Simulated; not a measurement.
# What r²SCAN and CCSD(T) cost for C3H8AlBrO

C3H8AlBrO has 14 atoms, and is taken here as neutral and with spin multiplicity 1. A run at the CCSD(T)/def2-SVP level (146 basis functions) took 85 s, on 2 threads of an Intel Xeon at 2.5 GHz (Skylake/Cascade Lake).

Neighbour distances include: Al–Br 2.31 Å, Al–O 1.98 Å, Al–C 1.95 to 1.96 Å, C–O 1.43 to 1.51 Å. Single points, run with an electronic-structure code. Each one ran with 2 threads of an Intel Xeon at 2.5 GHz (Skylake/Cascade Lake).

| Method | Basis | Energy (hartree) | Correlation energy (hartree) | Wall time | Notes |
| --- | --- | --- | --- | --- | --- |
| MP2 | def2-TZVPP (326 functions) | −3008.72361 | −1.11647 | 37 s | 18 frozen orbitals |
| CCSD(T) | def2-SVP (146 functions) | −3007.97446 | −0.98758 | 85 s | 18 frozen orbitals |

No ratio is drawn from the two times, since the runs differ in settings.

Another geometry was used too. Neighbour distances include: Al–Br 2.27 Å, Al–O 1.86 Å, Al–C 1.98 to 2.00 Å, C–O 1.41 to 1.49 Å. Single point, run with an electronic-structure code. Settings: def2-SVP (146 functions); no search from other starts. r²SCAN-D4 took 6.0 s on 2 threads of an Intel Xeon at 2.5 GHz (Skylake/Cascade Lake). Result: energy −3010.32335 hartree, HOMO–LUMO gap 6.53 eV.

The CCSD(T)/def2-SVP run was launched with `dft run input.yaml --threads 2 --pin off --max-ram 5220MiB --events-out events.jsonl --progress --plain --runs-dir runs`.

Times are wall-clock times, each measured once on a host shared with other jobs, which makes it rough. The program was a development build of December 2026, and later builds may differ in speed. Unless noted, its times include a search for a lower state from other starts. Results belong to these settings; their convergence is not shown here.
